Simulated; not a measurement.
The cost of calculations on Si4

Si4 has 4 atoms, and is taken here with a charge of −1 and with spin multiplicity 4, which need not be its ground state. A run at the CCSD(T)/def2-TZVPPD level (192 basis functions) finished in 36 s, on 4 threads of an Arm Neoverse V1, building on an earlier run. Every run below took under a minute.

Neighbour distances: Si–Si 2.31 Å. Single points, computed with an electronic-structure code. Settings: unrestricted; no search from other starts. Each one ran with 4 threads of an Arm Neoverse V1.

Method     Basis                        Energy (hartree)  Correlation energy (hartree)  Wall time  Notes
LDA        def2-TZVPD (172 functions)   −1153.36869       –                             1.6 s      started from an earlier run
PBE-D4     def2-TZVPD (172 functions)   −1157.39252       –                             3.1 s      started from an earlier run
r²SCAN-D4  def2-TZVPD (172 functions)   −1157.85232       –                             9.0 s      started from an earlier run
HF         6-31G (52 functions)         −1155.46718       –                             0.55 s
BHLYP-D4   def2-TZVPD (172 functions)   −1157.93418       –                             6.5 s      started from an earlier run
PBE0-D4    def2-TZVPD (172 functions)   −1157.47727       –                             5.5 s      started from an earlier run
ωB97X-V    def2-TZVPD (172 functions)   −1157.71887       –                             32 s       started from an earlier run
PBE-QIDH   def2-TZVPD (172 functions)   −1157.10728       –                             9.0 s      20 frozen orbitals; started from an earlier run
MP2        def2-TZVPD (172 functions)   −1156.08409       −0.43024                      7.0 s      20 frozen orbitals; started from an earlier run
RPA@PBE    def2-TZVPD (172 functions)   −1156.35322       −0.75168                      4.1 s      20 frozen orbitals; started from an earlier run
CCSD(T)    def2-TZVPPD (192 functions)  −1156.15683       −0.50281                      36 s       20 frozen orbitals; started from an earlier run

No ratio to PBE-D4/def2-TZVPD is drawn for the higher levels, because of different settings or a start from an earlier run. The highest filled level lies above zero in at least one run, where the extra charge is then held only by the finite basis. ⟨S²⟩ of the unrestricted determinant reaches 3.96, against 3.75 for a pure spin state. The T1 diagnostic reaches 0.050, so coupled cluster is less dependable here than usual.

The CCSD(T)/def2-TZVPPD run was launched with:
    dft run in.yaml --threads 4 --pin off --events-out ev --progress --plain --max-ram 3916MiB

Each time is the wall time of a single run on a shared host, where other jobs can slow it. The program was a development build of December 2026, and later builds may differ in speed. The results hold for the settings shown, and need not be converged.
